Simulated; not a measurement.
What PBEsol and HSE06 cost for Mg31BiO32

The system is a supercell of composition Mg31BiO32 with a charge of −1 per cell. A run at the HSE06 level (64 atoms, 1×1×1 shifted k mesh) finished in 10 s, on one NVIDIA GB200 GPU and 8 threads of an Arm Neoverse V2. Every run below took under a minute.

Cell: 64 atoms, edges of 8.429 Å, angles of 90°, 9.36 Å³ per atom. Single point with forces, populations and analysis of states, computed with an electronic-structure code. Settings: plane waves to 420 eV with PAW; a 1×1×1 shifted k mesh; no spin polarisation; symmetry off. HSE06 took 10 s on one NVIDIA GB200 GPU and 8 threads of an Arm Neoverse V2. Result: gap 2.05 eV, largest force 0.203 eV/Å.

Starting cell: 64 atoms, edges of 8.429 Å, angles of 90°, 9.36 Å³ per atom. Its atoms' positions may differ from those above. Relaxation of the atoms, computed with an electronic-structure code. Further output: populations. Settings: plane waves to 420 eV with PAW; a 1×1×1 shifted k mesh; no spin polarisation; symmetry off. PBEsol took 6.6 s on one NVIDIA GB200 GPU and 8 threads of an Arm Neoverse V2. Result: gap 1.18 eV.

The HSE06 run was launched with:
    dft run in.yaml --threads 8 --pin off --max-ram 118750MiB --runs-dir r --events-out ev --progress --plain --backend cuda --devices 0, --max-vram 170GiB

Times are wall-clock times, each measured once on a shared host, where other jobs can slow it. Other jobs may have used the GPU too. The program was a development build of December 2026, and later builds may differ in speed. Gaps lie between the cell's highest filled and lowest empty level on the k mesh. The 1×1×1 mesh is coarse, and a denser one would cost more. The results hold for the settings shown, and need not be converged.
